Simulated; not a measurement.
What PBE and full CI cost for InH4

InH4 has 5 atoms, and is taken here with a charge of +1 and with spin multiplicity 3, which need not be its ground state. A run at the full CI/def2-SVP level (46 basis functions) needed 2.3 min, on 1 thread of an Arm Neoverse V2.

Neighbour distances: In–H 1.80 Å. Single points, run with an electronic-structure code. Settings: core potential.

Method    Basis                       Energy (hartree)  Correlation energy (hartree)  Wall time  Hardware                                            Notes
PBE       def2-TZVPP (106 functions)  −192.03566        –                             13 s       1 × NVIDIA H100 + 2 threads, AMD EPYC 7R13 (Zen 3)  unrestricted
r²SCAN    def2-TZVPP (106 functions)  −192.11358        –                             12 s       1 × NVIDIA H100 + 2 threads, AMD EPYC 7R13 (Zen 3)  unrestricted
HF        def2-TZVPP (106 functions)  −191.06394        –                             0.79 s     1 thread, AMD EPYC 7R13 (Zen 3)                     unrestricted
B3LYP     def2-TZVPP (106 functions)  −192.11467        –                             14 s       1 × NVIDIA H100 + 2 threads, AMD EPYC 7R13 (Zen 3)  unrestricted
PBE0      def2-TZVPP (106 functions)  −192.03493        –                             9.5 s      1 × NVIDIA H100 + 2 threads, AMD EPYC 7R13 (Zen 3)  unrestricted
ωB97M-V   def2-TZVPP (106 functions)  −191.95836        –                             19 s       1 × NVIDIA H100 + 2 threads, AMD EPYC 7R13 (Zen 3)  unrestricted
B2PLYP    def2-TZVPP (106 functions)  −191.74314        –                             13 s       1 × NVIDIA H100 + 2 threads, AMD EPYC 7R13 (Zen 3)  9 frozen orbitals; unrestricted
MP2       def2-SVP (46 functions)     −191.10980        −0.05799                      0.39 s     1 thread, Arm Neoverse V2                           9 frozen orbitals; unrestricted
RPA@PBE   def2-TZVPP (106 functions)  −191.24873        −0.21397                      15 s       1 × NVIDIA H100 + 2 threads, AMD EPYC 7R13 (Zen 3)  9 frozen orbitals; unrestricted
CCSD(T)   def2-TZVPP (106 functions)  −191.16349        −0.09954                      16 s       1 × NVIDIA H100 + 2 threads, AMD EPYC 7R13 (Zen 3)  9 frozen orbitals; unrestricted
CCSDT(Q)  def2-TZVPP (106 functions)  −191.16433        −0.10038                      18 s       1 × NVIDIA H100 + 2 threads, AMD EPYC 7R13 (Zen 3)  9 frozen orbitals; unrestricted
full CI   def2-SVP (46 functions)     −191.13795        –                             2.3 min    1 thread, Arm Neoverse V2                           9 frozen orbitals; restricted open-shell

No ratio to PBE/def2-TZVPP is drawn for the higher levels, because of different hardware or settings or searches for a lower state. CCSDT(Q)/def2-TZVPP lies 0.84 millihartree below CCSD(T)/def2-TZVPP.

The full CI/def2-SVP run was launched with:
    dft run in.yaml --threads 1 --pin off --events-out ev --progress --plain --max-ram 2393MiB

Times are wall-clock times, each measured once on a host shared with other jobs, which makes it rough. Other jobs may have used the GPU too. The times of the program are those of a development build of December 2026. Unless noted, its times include a search for a lower state from other starts. Results belong to these settings; their convergence is not shown here.
